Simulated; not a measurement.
# The cost of calculations on Y32ZnN32

The system is a supercell of composition Y32ZnN32. A run at the HSE06 level (65 atoms, 1×1×1 shifted k mesh) took 15 s, on one NVIDIA GB200 GPU and 8 threads of an Arm Neoverse V2.

Cell: 65 atoms, edges of 9.713 Å, angles of 90°, 14.10 Å³ per atom. Single points with forces, populations and analysis of states, computed with an electronic-structure code. Settings: a 1×1×1 shifted k mesh; no spin polarisation; symmetry off. Each one ran with one NVIDIA GB200 GPU and 8 threads of an Arm Neoverse V2.

| Method | Basis | Gap (eV) | Largest force (eV/Å) | Wall time |
| --- | --- | --- | --- | --- |
| r²SCAN | PAW, 500 eV | 0.16 | 0.059 | 3.7 s |
| HSE06 | PAW, 420 eV | 0.39 | 0.098 | 15 s |

No cost ratio is given, since the runs differ in settings. At one k point in this cell, the results of HSE06 may be off.

The HSE06 run was launched with `dft run in.yaml --threads 8 --pin off --max-ram 118750MiB --runs-dir r --events-out ev --progress --plain --backend cuda --devices 0, --max-vram 170GiB`.

Each time is the wall time of a single run on a shared host, where other jobs can slow it. Other jobs may have used the GPU too. The program was a development build of December 2026, and later builds may differ in speed. Gaps lie between the cell's highest filled and lowest empty level on the k mesh. The results hold for the settings shown, and need not be converged.
